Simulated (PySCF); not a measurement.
# What HF and PBE0 cost for C2HF2O2

C2HF2O2 (SMILES O=C(O)[C](F)F) has 7 atoms, and is taken here as neutral and with spin multiplicity 2. A run at the PBE0-D3(BJ)/def2-TZVP level (192 basis functions) took 14 s in PySCF, on 1 thread of an Arm Neoverse V2.

Neighbour distances: C–F 1.30 Å, C–O 1.21 to 1.34 Å, C–C 1.44 Å, O–H 0.97 Å. Single points, computed with PySCF 2.14.0 (with in-house routines). Settings: def2-TZVP (192 functions); unrestricted; density fitting. Each one ran with 1 thread of an Arm Neoverse V2.

| Method | Energy (hartree) | Dipole (D) | Wall time |
| --- | --- | --- | --- |
| HF | −425.06510 | 1.69 | 6.0 s |
| B97-2 | −426.94217 | 1.56 | 13 s |
| CAM-B3LYP-D3(BJ) | −426.95977 | 1.58 | 16 s |
| PBE0-D3(BJ) | −426.65414 | 1.57 | 14 s |

With matching settings and hardware, PBE0-D3(BJ) took about 2.3 times as long as HF.

Each time is the wall time of a single run on a host shared with other jobs, which makes it rough. The results hold for the settings shown, and need not be converged.
